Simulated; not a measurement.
# How long does CCSD(T) take for CClGaGe?

CClGaGe (SMILES [Cl][Ga][C]#[Ge+]) has 4 atoms, and is taken here with a charge of +1 and with spin multiplicity 2. A run at the CCSD(T)/def2-SVP level (96 basis functions) needed 27 s, on 2 threads of an Intel Xeon Platinum 8259CL (Cascade Lake).

Neighbour distances: Ga–Cl 2.06 Å, Ge–C 1.82 Å, Ga–C 1.83 Å. Single points, computed with an electronic-structure code. Settings: unrestricted. Each run used 2 threads of an Intel Xeon Platinum 8259CL (Cascade Lake).

| Method | Basis | Energy (hartree) | Correlation energy (hartree) | Wall time | Notes |
| --- | --- | --- | --- | --- | --- |
| PBE0 | def2-TZVPD (191 functions) | −4499.14662 | – | 32 s | also forces |
| MP2 | def2-TZVPP (169 functions) | −4496.43956 | −0.71358 | 57 s | 24 frozen orbitals |
| CCSD(T) | def2-SVP (96 functions) | −4495.66229 | −0.65108 | 27 s | 24 frozen orbitals |

No ratio to PBE0/def2-TZVPD is drawn for MP2/def2-TZVPP or CCSD(T)/def2-SVP, since the runs differ in settings.

Another geometry was used too. Neighbour distances: Ga–Cl 2.07 Å, Ge–C 1.83 Å, Ga–C 2.01 Å. Single point, run with an electronic-structure code. Settings: def2-SVP (96 functions); unrestricted; no search from other starts. r²SCAN-D4 took 20 s on 2 threads of an Intel Xeon Platinum 8259CL (Cascade Lake). Result: energy −4499.07632 hartree.

The CCSD(T)/def2-SVP run was launched with `dft run input.yaml --threads 2 --pin off --max-ram 4350MiB --events-out events.jsonl --progress --plain --runs-dir runs`.

Each time is the wall time of a single run on a host shared with other jobs, which makes it rough. The program was a development build of December 2026, and later builds may differ in speed. Unless noted, its times include a search for a lower state from other starts. The results hold for the settings shown, and need not be converged.
